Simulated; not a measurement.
Timings for Fe16: PBE and r²SCAN

The system is a slab of composition Fe16. A run at the r²SCAN+rVV10 level (16 atoms, 10×8×1 k mesh) finished in 14 min, on 8 threads of an Intel Xeon Platinum 8259CL (Cascade Lake).

Starting cell: 16 atoms, edges of 4.004, 4.004 and 27.261 Å, angles of 90°, 90° and 120°. Relaxation of the atoms, run with an electronic-structure code. Further output: populations. Settings: plane waves to 420 eV with PAW; a 9×9×1 k mesh; spin-polarised; started from an earlier run. PBE took 4.6 min on 4 threads of an Arm Neoverse V2. Result: no gap, net moment 37.32 μB.

Another structure of this composition: 16 atoms, edges of 4.004, 5.663 and 30.445 Å, angles of 90°. Single point with forces, populations and fields on a grid, run with an electronic-structure code. Settings: plane waves to 500 eV with PAW (an earlier set); a 10×8×1 k mesh; spin-polarised. r²SCAN+rVV10 took 14 min on 8 threads of an Intel Xeon Platinum 8259CL (Cascade Lake). Result: no gap, largest force 0.690 eV/Å, net moment 44.06 μB.

The forces show that the atoms are well away from equilibrium.

The r²SCAN+rVV10 run was launched with:
    dft run input.yaml --threads 8 --pin off --max-ram 24576MiB --backend cpu --events-out ev --progress --plain --runs-dir out

Each time is the wall time of a single run on a host shared with other jobs, which makes it rough. The program was a development build of December 2026, and later builds may differ in speed. With spin, its times can include a search for a lower state. Some runs may not have reached the lowest state. The results hold for the settings shown, and need not be converged.
